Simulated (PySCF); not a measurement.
# C5H10AlF3O: results and run times by method

C5H10AlF3O (SMILES FC(F)(F)C1CCC[O+]1[AlH3-]) has 20 atoms, and is taken here as neutral and with spin multiplicity 1. An NMR calculation at the PBE0/pcSseg-1 level (227 basis functions) finished in 36 s in PySCF, on 1 thread of an Arm Neoverse V2. Every run below took under a minute.

Neighbour distances include: Al–O 2.02 Å, C–F 1.32 to 1.34 Å, C–O 1.43 to 1.44 Å, C–C 1.51 to 1.53 Å. NMR calculations, computed with PySCF 2.14.0 (with in-house routines). Settings: pcSseg-1 (227 functions); density fitting. Each run used 1 thread of an Arm Neoverse V2.

| Method | Mean C shielding (ppm) | Mean H shielding (ppm) | HOMO–LUMO gap (eV) | Wall time | Notes |
| --- | --- | --- | --- | --- | --- |
| PBE0 | 115.8 | 27.86 | 8.14 | 36 s | continuum solvent, water |
| WP04 | 101.1 | 28.49 | 7.12 | 37 s |  |

No ratio is drawn from the two times, since the runs differ in settings.

Times are wall-clock times, each measured once on a host shared with other jobs, which makes it rough. The results hold for the settings shown, and need not be converged.
